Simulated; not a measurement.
# What r²SCAN and PBE0 cost for C3H8BO2P

C3H8BO2P (SMILES PB1OCCCO1) has 15 atoms, and is taken here as neutral and with spin multiplicity 3, which need not be its ground state. A run at the PBE0/def2-SVPD level (214 basis functions) needed 28 s, on 4 threads of an Arm Neoverse V1. Every run below took under a minute.

Neighbour distances include: B–P 1.94 Å, C–O 1.43 Å, B–O 1.37 Å, C–C 1.53 Å. Single point, run with an electronic-structure code. Settings: def2-SVPD (214 functions); unrestricted. PBE0 took 28 s on 4 threads of an Arm Neoverse V1. Result: energy −634.90954 hartree.

Another geometry was used too. Neighbour distances include: B–P 1.91 Å, C–O 1.42 Å, B–O 1.35 Å, C–C 1.53 Å. Single point, run with an electronic-structure code. Settings: def2-SVP (142 functions); unrestricted; no search from other starts. r²SCAN-D4 took 5.4 s on 4 threads of an Arm Neoverse V1. Result: energy −635.15107 hartree.

The PBE0/def2-SVPD run was launched with `dft run input.yaml --threads 4 --pin off --max-ram 7830MiB --events-out events.jsonl --progress --plain --runs-dir runs`.

Each time is the wall time of a single run on a host shared with other jobs, which makes it rough. The times of the program are those of a development build of December 2026. Unless noted, its times include a search for a lower state from other starts. The results hold for the settings shown, and need not be converged.
